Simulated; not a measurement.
# The cost of calculations on C2H7FOSi

C2H7FOSi (SMILES FCCO[SiH3]) has 12 atoms, and is taken here as neutral and with spin multiplicity 1. A run at the CCSD(T)/def2-TZVPP level (264 basis functions) took 4.4 min, on 4 threads of an Arm Neoverse V1. Every run below took under five minutes.

Neighbour distances include: Si–O 1.64 Å, C–F 1.38 Å, C–O 1.41 Å, C–C 1.50 Å. Single points, computed with an electronic-structure code. Hardware for each run: 4 threads of an Arm Neoverse V1.

| Method | Basis | Energy (hartree) | Correlation energy (hartree) | HOMO–LUMO gap (eV) | Dipole (D) | Wall time | Notes |
| --- | --- | --- | --- | --- | --- | --- | --- |
| LDA | def2-TZVPP (264 functions) | −542.01655 | – | 6.00 | – | 1.5 s |  |
| BLYP-D4 | def2-TZVPP (264 functions) | −545.06276 | – | 6.23 | – | 2.4 s |  |
| B97M-V | def2-TZVPP (264 functions) | −544.98364 | – | 6.84 | – | 12 s |  |
| r²SCAN-D4 | def2-TZVPP (264 functions) | −544.96264 | – | 6.96 | 2.03 | 6.0 s | also forces |
| HSE06-D4 | def2-TZVPP (264 functions) | −544.70526 | – | 7.79 | – | 3.8 s |  |
| PBE0-D4 | def2-TZVPP (264 functions) | −544.72481 | – | 8.57 | – | 3.5 s |  |
| r²SCANh-D4 | def2-TZVPP (264 functions) | −544.94862 | – | 7.82 | – | 6.5 s |  |
| PBE-QIDH | def2-TZVPP (264 functions) | −544.60345 | – | – | – | 7.0 s | 9 frozen orbitals |
| MP2 | def2-QZVPP (508 functions) | −544.23857 | −1.02716 | – | – | 30 s | 9 frozen orbitals |
| RPA@PBE | def2-TZVPP (264 functions) | −544.68581 | −1.55982 | – | – | 7.0 s | 9 frozen orbitals |
| CCSD(T) | def2-TZVPP (264 functions) | −544.21971 | −1.02961 | – | – | 4.4 min | 9 frozen orbitals |

On like hardware and at like settings, PBE-QIDH/def2-TZVPP took about 4.7 times as long as LDA/def2-TZVPP, RPA@PBE/def2-TZVPP about 4.7 times and CCSD(T)/def2-TZVPP about 180 times. No ratio to LDA/def2-TZVPP is drawn for r²SCAN-D4/def2-TZVPP or MP2/def2-QZVPP, since the runs differ in settings.

The CCSD(T)/def2-TZVPP run was launched with `dft run in.yaml --threads 4 --pin off --events-out ev --progress --plain --max-ram 10444MiB`.

Times are wall-clock times, each measured once on a shared host, where other jobs can slow it. The program was a development build of December 2026, and later builds may differ in speed. Unless noted, its times include a search for a lower state from other starts. The results hold for the settings shown, and need not be converged.
